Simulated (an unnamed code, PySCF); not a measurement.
What LDA and CCSD(T) cost for C6H6S

C6H6S (SMILES Sc1ccccc1) has 13 atoms, and is taken here as neutral and with spin multiplicity 1. A run at the CCSD(T)/def2-TZVPP level (312 basis functions) finished in 4.5 s in the unnamed code, on one NVIDIA H100 GPU and 2 threads of an AMD EPYC 7R13 (Zen 3).

Neighbour distances: C–S 1.76 Å, C–C 1.38 to 1.39 Å, S–H 1.34 Å, C–H 1.08 Å. Single points, computed with the unnamed code.

Method     Basis                       Energy (hartree)  Correlation energy (hartree)  HOMO–LUMO gap (eV)  Dipole (D)  Wall time  Hardware                                               Notes
LDA        def2-TZVPP (312 functions)  −627.02261        –                             3.98                –           2.3 s      1 × NVIDIA H100 + 2 threads, AMD EPYC 7R13 (Zen 3)
revPBE-D4  def2-TZVPP (312 functions)  −630.44455        –                             4.09                –           2.8 s      1 × NVIDIA H100 + 2 threads, AMD EPYC 7R13 (Zen 3)
B97M-V     def2-TZVPP (312 functions)  −630.45178        –                             4.50                –           3.2 s      1 × NVIDIA H100 + 2 threads, AMD EPYC 7R13 (Zen 3)
r²SCAN-D4  def2-TZVPP (312 functions)  −630.37634        –                             4.41                1.04        3.2 s      1 × NVIDIA H100 + 2 threads, AMD EPYC 7R13 (Zen 3)     also forces
HF         3-21G (79 functions)        −624.96840        –                             12.27               –           1.9 s      1 thread, Intel Xeon Platinum 8488C (Sapphire Rapids)
HSE06-D4   def2-TZVPP (312 functions)  −630.10675        –                             5.19                –           2.2 s      1 × NVIDIA H100 + 2 threads, AMD EPYC 7R13 (Zen 3)
LC-ωPBE    def2-TZVPP (312 functions)  −630.24364        –                             10.53               –           2.2 s      1 × NVIDIA H100 + 2 threads, AMD EPYC 7R13 (Zen 3)
PBE0-D4    def2-TZVPP (312 functions)  −630.12817        –                             5.95                –           1.9 s      1 × NVIDIA H100 + 2 threads, AMD EPYC 7R13 (Zen 3)
B2PLYP     def2-TZVPP (312 functions)  −630.20159        –                             –                   –           2.6 s      1 × NVIDIA H100 + 2 threads, AMD EPYC 7R13 (Zen 3)     11 frozen orbitals
MP2        def2-QZVPP (592 functions)  −629.54342        −1.19727                      –                   –           4.2 s      1 × NVIDIA H100 + 2 threads, AMD EPYC 7R13 (Zen 3)     11 frozen orbitals
RPA@PBE    def2-TZVPP (312 functions)  −630.05700        −1.79621                      –                   –           3.2 s      1 × NVIDIA H100 + 2 threads, AMD EPYC 7R13 (Zen 3)     11 frozen orbitals
CCSD(T)    def2-TZVPP (312 functions)  −629.54374        −1.21841                      –                   –           4.5 s      1 × NVIDIA H100 + 2 threads, AMD EPYC 7R13 (Zen 3)     11 frozen orbitals

No ratio to LDA/def2-TZVPP is drawn for the higher levels, because of different settings or a GPU on a shared host.

Neighbour distances: C–S 1.76 Å, C–C 1.38 to 1.39 Å, S–H 1.34 Å, C–H 1.08 Å. NMR calculations, computed with PySCF 2.14.0 (with in-house routines). Settings: pcSseg-2 (343 functions); density fitting. Hardware for each run: 2 threads of an Intel Xeon 6975P-C (Granite Rapids).

Method  Mean C shielding (ppm)  Mean H shielding (ppm)  HOMO–LUMO gap (eV)
KT3     56.8                    25.10                   4.15
B97-2   50.3                    24.89                   5.69

The CCSD(T)/def2-TZVPP run was launched with:
    dft run in.yaml --threads 2 --pin off --events-out ev --progress --plain --max-ram 22528MiB --backend cuda --devices 0, --max-vram 18GiB

Times are wall-clock times, each measured once on a host shared with other jobs, which makes it rough. Other jobs may have used the GPU too. The unnamed code was a development build of December 2026, and later builds may differ in speed. Unless noted, its times include a search for a lower state from other starts. Results belong to these settings; their convergence is not shown here.
